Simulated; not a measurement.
The cost of calculations on C2H8Ge2

C2H8Ge2 (SMILES [CH3][Ge][CH2][GeH3]) has 12 atoms, and is taken here as neutral and with spin multiplicity 1. A run at the r²SCAN-D4/def2-SVP level (132 basis functions) took 1.5 s, on 2 threads of an Intel Xeon 6975P-C (Granite Rapids).

Neighbour distances: Ge–C 1.97 to 2.03 Å, Ge–H 1.50 Å, C–H 1.09 Å. Single points, run with an electronic-structure code. Each run used 2 threads of an Intel Xeon 6975P-C (Granite Rapids).

Method     Basis                     Energy (hartree)  Wall time  Notes
r²SCAN-D4  def2-SVP (132 functions)  −4234.34585       1.5 s      no search from other starts
HF         STO-3G (54 functions)     −4182.96320       0.24 s

No ratio is drawn from the two times, since the runs differ in settings.

The r²SCAN-D4/def2-SVP run was launched with:
    dft run input.yaml --threads 2 --pin off --max-ram 4350MiB --events-out events.jsonl --progress --plain --runs-dir runs

Each time is the wall time of a single run on a host shared with other jobs, which makes it rough. The program was a development build of December 2026, and later builds may differ in speed. Unless noted, its times include a search for a lower state from other starts. The results hold for the settings shown, and need not be converged.
